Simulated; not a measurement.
# How long does CCSD(T) take for C8H22N2Si?

C8H22N2Si (SMILES CCN(CC)[SiH2]N(CC)CC) has 33 atoms, and is taken here as neutral and with spin multiplicity 1. A run at the CCSD(T)/def2-TZVPP level (660 basis functions) finished in 1.8 min, on one NVIDIA H100 GPU and 11 threads of an AMD EPYC 7R13 (Zen 3).

Neighbour distances include: Si–N 1.71 to 1.72 Å, C–N 1.45 Å, C–C 1.52 Å, Si–H 1.49 Å. Single points, run with an electronic-structure code. Hardware for each run: one NVIDIA H100 GPU and 11 threads of an AMD EPYC 7R13 (Zen 3).

| Method | Basis | Energy (hartree) | Correlation energy (hartree) | HOMO–LUMO gap (eV) | Dipole (D) | Wall time | Notes |
| --- | --- | --- | --- | --- | --- | --- | --- |
| LDA | def2-TZVPP (660 functions) | −712.22585 | – | 4.74 | – | 2.4 s |  |
| revPBE-D4 | def2-TZVPP (660 functions) | −717.18595 | – | 4.96 | – | 2.5 s |  |
| B97M-V | def2-TZVPP (660 functions) | −717.22485 | – | 5.36 | – | 3.6 s |  |
| r²SCAN-D4 | def2-TZVPP (660 functions) | −717.02042 | – | 5.59 | 1.07 | 3.5 s | also forces |
| HSE06-D4 | def2-TZVPP (660 functions) | −716.64964 | – | 6.17 | – | 2.9 s |  |
| PBE0-D4 | def2-TZVPP (660 functions) | −716.68455 | – | 6.94 | – | 2.5 s |  |
| r²SCAN0-D4 | def2-TZVPP (660 functions) | −716.98441 | – | 7.43 | – | 2.9 s |  |
| B2PLYP | def2-TZVPP (660 functions) | −716.78236 | – | – | – | 4.2 s | 15 frozen orbitals |
| MP2 | def2-QZVPP (1300 functions) | −715.90576 | −2.08706 | – | – | 8.0 s | 15 frozen orbitals |
| RPA@PBE | def2-TZVPP (660 functions) | −716.96325 | −3.29195 | – | – | 5.0 s | 15 frozen orbitals |
| CCSD(T) | def2-TZVPP (660 functions) | −715.94682 | −2.15783 | – | – | 1.8 min | 15 frozen orbitals |

No ratio to LDA/def2-TZVPP is drawn for the higher levels, because of different settings or a GPU on a shared host.

The CCSD(T)/def2-TZVPP run was launched with `dft run in.yaml --threads 11 --pin off --events-out ev --progress --plain --max-ram 110592MiB --backend cuda --devices 0, --max-vram 75GiB`.

Times are wall-clock times, each measured once on a host shared with other jobs, which makes it rough. The times of the program are those of a development build of December 2026. Unless noted, its times include a search for a lower state from other starts. The results hold for the settings shown, and need not be converged.
